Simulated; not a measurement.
# How long does r²SCAN take for C3HN?

C3HN (SMILES [N-]=c1[c]c1) has 5 atoms, and is taken here with a charge of −1 and with spin multiplicity 2. A run at the r²SCAN-D4/def2-SVPD level (88 basis functions) took 2.1 s, on 2 threads of an Arm Neoverse V1. Every run below took under ten seconds.

Neighbour distances: C–N 1.21 Å, C–C 1.34 to 1.55 Å, C–H 1.08 Å. Single points, computed with an electronic-structure code. Settings: unrestricted. Each run used 2 threads of an Arm Neoverse V1.
- r²SCAN-D4 (def2-SVPD, 88 functions; no search from other starts): 2.1 s; energy −169.31078 hartree
- HF (STO-3G, 21 functions): 0.16 s; energy −166.19744 hartree

No ratio is drawn from the two times, since the runs differ in settings.

The r²SCAN-D4/def2-SVPD run was launched with `dft run input.yaml --threads 2 --pin off --max-ram 4350MiB --events-out events.jsonl --progress --plain --runs-dir runs`.

Each time is the wall time of a single run on a shared host, where other jobs can slow it. The times of the program are those of a development build of December 2026. Unless noted, its times include a search for a lower state from other starts. The results hold for the settings shown, and need not be converged.
